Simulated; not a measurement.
# What HF and r²SCAN cost for ZnSi2HO

ZnSi2HO has 5 atoms, and is taken here with a charge of −1 and with spin multiplicity 1. A run at the r²SCAN-D4/def2-SVPD level (113 basis functions) took 2.8 s, on 2 threads of an Arm Neoverse V1. Every run below took under ten seconds.

Neighbour distances: Zn–Si 2.03 Å, Si–Si 1.89 Å, Si–O 1.55 Å, O–H 0.96 Å. Single points, run with an electronic-structure code. Hardware for each run: 2 threads of an Arm Neoverse V1.

| Method | Basis | Energy (hartree) | Wall time | Notes |
| --- | --- | --- | --- | --- |
| r²SCAN-D4 | def2-SVPD (113 functions) | −2433.50602 | 2.8 s | no search from other starts |
| HF | STO-3G (42 functions) | −2402.60699 | 1.4 s |  |

No cost ratio is given, since the runs differ in settings.

The r²SCAN-D4/def2-SVPD run was launched with `dft run input.yaml --threads 2 --pin off --max-ram 4350MiB --events-out events.jsonl --progress --plain --runs-dir runs`.

Times are wall-clock times, each measured once on a host shared with other jobs, which makes it rough. The times of the program are those of a development build of December 2026. Unless noted, its times include a search for a lower state from other starts. The results hold for the settings shown, and need not be converged.
